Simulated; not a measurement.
# What PBEsol and HSE06 cost for CeZrO4

The system is a crystal of composition CeZrO4. A run at the HSE06 level (6 atoms, 6×6×4 k mesh) needed 4.5 min, on 4 threads of an AMD EPYC (Zen 3). Every run below took under five minutes.

Cell: 6 atoms, space group P-4m2, edges of 3.700, 3.700 and 5.287 Å, angles of 90°, 12.06 Å³ per atom. Single points with forces, stress and bands on a path, computed with an electronic-structure code. Settings: plane waves to 420 eV with PAW; a 6×6×4 k mesh; no spin polarisation. Each one ran with 4 threads of an AMD EPYC (Zen 3).

| Method | Gap (eV) | Pressure (GPa) | Largest force (eV/Å) | Wall time | Notes |
| --- | --- | --- | --- | --- | --- |
| PBEsol+U | 2.60 | 0.0 | 0.001 | 14 s | U = 6 eV on Ce |
| HSE06 | 3.72 | −0.9 | 0.217 | 4.5 min | also fields on a grid |

No cost ratio is given, since the runs differ in settings.

The HSE06 run was launched with `dft run input.yaml --threads 4 --pin off --max-ram 6144MiB --backend cpu --events-out ev --progress --plain --runs-dir out`.

Each time is the wall time of a single run on a host shared with other jobs, which makes it rough. The times of the program are those of a development build of December 2026. Gaps are read on the k mesh, which can miss the band edges. Some runs may not have reached the lowest state. Results belong to these settings; their convergence is not shown here.
